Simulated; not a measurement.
# Timings for C2HF3Zr: PBE0, CCSD(T) and more

C2HF3Zr (SMILES C#[C][Zr]([F])([F])[F]) has 7 atoms, and is taken here as neutral and with spin multiplicity 3, which need not be its ground state. A run at the CCSD(T)/def2-SVP level (106 basis functions) needed 1.9 min, on 2 threads of an Arm Neoverse V1. Every run below took under five minutes.

Neighbour distances: Zr–F 1.90 Å, Zr–C 2.17 Å, C–C 1.34 Å, C–H 1.10 Å. Single points, computed with an electronic-structure code. Settings: unrestricted; core potential. Each run used 2 threads of an Arm Neoverse V1.

| Method | Basis | Energy (hartree) | Correlation energy (hartree) | Wall time | Notes |
| --- | --- | --- | --- | --- | --- |
| MP2 | def2-TZVPP (225 functions) | −422.77456 | −1.32938 | 36 s | 5 frozen orbitals |
| CCSD(T) | def2-SVP (106 functions) | −422.01938 | −1.05595 | 1.9 min | 5 frozen orbitals |

No cost ratio is given, since the runs differ in settings. ⟨S²⟩ of the unrestricted determinant reaches 2.18, against 2.00 for a pure spin state.

Another geometry was used too. Neighbour distances: Zr–F 1.89 Å, Zr–C 2.18 Å, C–C 1.23 Å, C–H 1.08 Å. Single point, computed with an electronic-structure code. Settings: def2-TZVPD (243 functions); unrestricted; core potential. PBE0 took 4.6 min on 2 threads of an Arm Neoverse V1. Result: energy −423.21397 hartree.

The CCSD(T)/def2-SVP run was launched with `dft run input.yaml --threads 2 --pin off --max-ram 5220MiB --events-out events.jsonl --progress --plain --runs-dir runs`.

Each time is the wall time of a single run on a host shared with other jobs, which makes it rough. The times of the program are those of a development build of December 2026. Unless noted, its times include a search for a lower state from other starts. The results hold for the settings shown, and need not be converged.
